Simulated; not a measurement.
# CH5GaSi2 at 3 levels of theory: results, times and hardware

CH5GaSi2 (SMILES [CH2]1[SiH]2[SiH2][Ga]12) has 9 atoms, and is taken here as neutral and with spin multiplicity 1. A run at the CCSD(T)/def2-SVP level (107 basis functions) finished in 6.0 s, on 2 threads of an Intel Xeon Platinum 8488C (Sapphire Rapids). Every run below took under ten seconds.

Neighbour distances include: Ga–Si 2.57 to 2.82 Å, Ga–C 2.10 Å, Si–Si 2.30 Å, Si–C 1.86 Å. Single points, computed with an electronic-structure code. Each run used 2 threads of an Intel Xeon Platinum 8488C (Sapphire Rapids).
- PBE0 (def2-TZVPD, 222 functions; also forces): 7.2 s; energy −2544.39489 hartree, HOMO–LUMO gap 3.42 eV, dipole 0.70 D
- MP2 (def2-TZVPP, 233 functions; 20 frozen orbitals): 6.3 s; energy −2542.49679 hartree, correlation energy −0.64460 hartree
- CCSD(T) (def2-SVP, 107 functions; 20 frozen orbitals): 6.0 s; energy −2541.96877 hartree, correlation energy −0.61274 hartree

No ratio to PBE0/def2-TZVPD is drawn for MP2/def2-TZVPP or CCSD(T)/def2-SVP, since the runs differ in settings.

The CCSD(T)/def2-SVP run was launched with `dft run input.yaml --threads 2 --pin off --max-ram 4350MiB --events-out events.jsonl --progress --plain --runs-dir runs`.

Each time is the wall time of a single run on a shared host, where other jobs can slow it. The times of the program are those of a development build of December 2026. Unless noted, its times include a search for a lower state from other starts. Results belong to these settings; their convergence is not shown here.
